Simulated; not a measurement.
The cost of calculations on C2HFN

C2HFN (SMILES [C+]#[N+][CH-]F) has 5 atoms, and is taken here with a charge of +1 and with spin multiplicity 1. A run at the CCSD(T)/def2-TZVPP level (138 basis functions) took 35 s, on 1 thread of an Intel Xeon at 2.5 GHz (Skylake/Cascade Lake). Every run below took under a minute.

Neighbour distances: C–F 1.26 Å, C–N 1.23 to 1.31 Å, C–H 1.11 Å. Single points, computed with an electronic-structure code. Each run used 1 thread of an Intel Xeon at 2.5 GHz (Skylake/Cascade Lake).

Method   Basis                       Energy (hartree)  Correlation energy (hartree)  HOMO–LUMO gap (eV)  Wall time  Notes
PBE0     def2-TZVPD (160 functions)  −230.79725        –                             5.27                7.5 s      also forces
CCSD(T)  def2-TZVPP (138 functions)  −230.63124        −0.73550                      –                   35 s       4 frozen orbitals

No ratio is drawn from the two times, since the runs differ in settings.

Another geometry was used too. Neighbour distances: C–F 1.25 Å, C–N 1.18 to 1.30 Å, C–H 1.11 Å. Single point, run with an electronic-structure code. Settings: def2-SVP (61 functions); no search from other starts. r²SCAN-D4 took 2.1 s on 1 thread of an Intel Xeon at 2.5 GHz (Skylake/Cascade Lake). Result: energy −230.65728 hartree.

The CCSD(T)/def2-TZVPP run was launched with:
    dft run input.yaml --threads 1 --pin off --max-ram 2610MiB --events-out events.jsonl --progress --plain --runs-dir runs

Times are wall-clock times, each measured once on a host shared with other jobs, which makes it rough. The times of the program are those of a development build of December 2026. Unless noted, its times include a search for a lower state from other starts. Results belong to these settings; their convergence is not shown here.
